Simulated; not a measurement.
What PBE and CCSD(T) cost for CH8AlN

CH8AlN has 11 atoms, and is taken here as neutral and with spin multiplicity 1. A run at the CCSD(T)/def2-TZVPP level (216 basis functions) needed 23 s, on 2 threads of an Intel Xeon 6975P-C (Granite Rapids). Every run below took under a minute.

Neighbour distances include: Al–N 2.07 Å, Al–C 1.97 Å, Al–H 1.61 Å, N–H 1.01 Å. Single points, computed with an electronic-structure code. Hardware for each run: 2 threads of an Intel Xeon 6975P-C (Granite Rapids).

Method     Basis                       Energy (hartree)  Correlation energy (hartree)  HOMO–LUMO gap (eV)  Wall time  Notes
BLYP-D4    def2-TZVPP (216 functions)  −340.13121        –                             –                   1.3 s
PBE-D4     def2-TZVPP (216 functions)  −339.89969        –                             –                   1.3 s
B97M-V     def2-TZVPP (216 functions)  −340.11413        –                             –                   4.3 s
r²SCAN-D4  def2-TZVPP (216 functions)  −340.08655        –                             –                   2.1 s
HF         STO-3G (27 functions)       −334.83244        –                             –                   0.15 s
B3LYP-D4   def2-TZVPP (216 functions)  −340.21829        –                             –                   1.6 s
PBE0-D4    def2-TZVPP (216 functions)  −339.94148        –                             6.91                1.9 s
ωB97M-V    def2-TZVPP (216 functions)  −340.09012        –                             –                   4.8 s
B2PLYP     def2-TZVPP (216 functions)  −339.96597        –                             –                   3.2 s      7 frozen orbitals
MP2        def2-QZVPP (424 functions)  −339.52300        −0.54503                      –                   13 s       7 frozen orbitals
RPA@PBE    def2-TZVPP (216 functions)  −339.83483        −0.90195                      –                   3.5 s      7 frozen orbitals
CCSD(T)    def2-TZVPP (216 functions)  −339.53875        −0.57303                      –                   23 s       7 frozen orbitals

With matching settings and hardware, B2PLYP/def2-TZVPP took about 2.4 times as long as PBE-D4/def2-TZVPP, RPA@PBE/def2-TZVPP about 2.7 times and CCSD(T)/def2-TZVPP about 18 times. No ratio to PBE-D4/def2-TZVPP is drawn for MP2/def2-QZVPP, since the runs differ in settings.

The CCSD(T)/def2-TZVPP run was launched with:
    dft run in.yaml --threads 2 --pin off --events-out ev --progress --plain --max-ram 4352MiB

Each time is the wall time of a single run on a host shared with other jobs, which makes it rough. The program was a development build of December 2026, and later builds may differ in speed. Unless noted, its times include a search for a lower state from other starts. The results hold for the settings shown, and need not be converged.
